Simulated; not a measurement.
How long does CCSD(T) take for Ge2S3?

Ge2S3 has 5 atoms, and is taken here as neutral and with spin multiplicity 1. A run at the CCSD(T)/def2-TZVP level (207 basis functions) needed 90 s, on 4 threads of an Arm Neoverse V2, building on an earlier run. Every run below took under five minutes.

Neighbour distances: Ge–S 2.04 to 2.32 Å. Single points, computed with an electronic-structure code. Settings: def2-TZVP (207 functions); no search from other starts; started from an earlier run. Each run used 4 threads of an Arm Neoverse V2.

Method      Energy (hartree)  Correlation energy (hartree)  HOMO–LUMO gap (eV)  Dipole (D)  Wall time  Notes
PBE-D4      −5347.64636       –                             2.11                3.61        2.0 s      also forces
r²SCAN-D4   −5348.66441       –                             2.35                –           4.7 s
HSE06-D4    −5347.81131       –                             3.09                –           3.5 s
PBE0-D4     −5347.83067       –                             3.84                –           3.7 s
r²SCANh-D4  −5348.63966       –                             3.01                –           6.5 s
RPA@PBE     −5344.89970       −1.51204                      –                   –           3.7 s      33 frozen orbitals
CCSD(T)     −5344.53080       −1.04253                      –                   –           90 s       33 frozen orbitals

No ratio to PBE-D4 is drawn for the higher levels, since the runs differ in settings.

The CCSD(T) run was launched with:
    dft run in.yaml --threads 4 --pin off --events-out ev --progress --plain --max-ram 4787MiB

Each time is the wall time of a single run on a host shared with other jobs, which makes it rough. The program was a development build of December 2026, and later builds may differ in speed. Results belong to these settings; their convergence is not shown here.
